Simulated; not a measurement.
# The cost of calculations on GeN2H3F

GeN2H3F (SMILES N[N]=[GeH][F]) has 7 atoms, and is taken here as neutral and with spin multiplicity 1. A run at the r²SCAN-D4/def2-SVP level (89 basis functions) finished in 3.6 s, on 2 threads of an Intel Xeon at 2.5 GHz (Skylake/Cascade Lake).

Neighbour distances include: Ge–F 1.85 Å, Ge–N 1.78 Å, N–N 1.27 Å, Ge–H 1.55 Å. Single points, run with an electronic-structure code. Hardware for each run: 2 threads of an Intel Xeon at 2.5 GHz (Skylake/Cascade Lake).
- r²SCAN-D4 (def2-SVP, 89 functions; no search from other starts): 3.6 s; energy −2287.57533 hartree
- HF (STO-3G, 36 functions): 0.75 s; energy −2258.89323 hartree

No cost ratio is given, since the runs differ in settings.

The r²SCAN-D4/def2-SVP run was launched with `dft run input.yaml --threads 2 --pin off --max-ram 4350MiB --events-out events.jsonl --progress --plain --runs-dir runs`.

Each time is the wall time of a single run on a shared host, where other jobs can slow it. The program was a development build of December 2026, and later builds may differ in speed. Unless noted, its times include a search for a lower state from other starts. The results hold for the settings shown, and need not be converged.
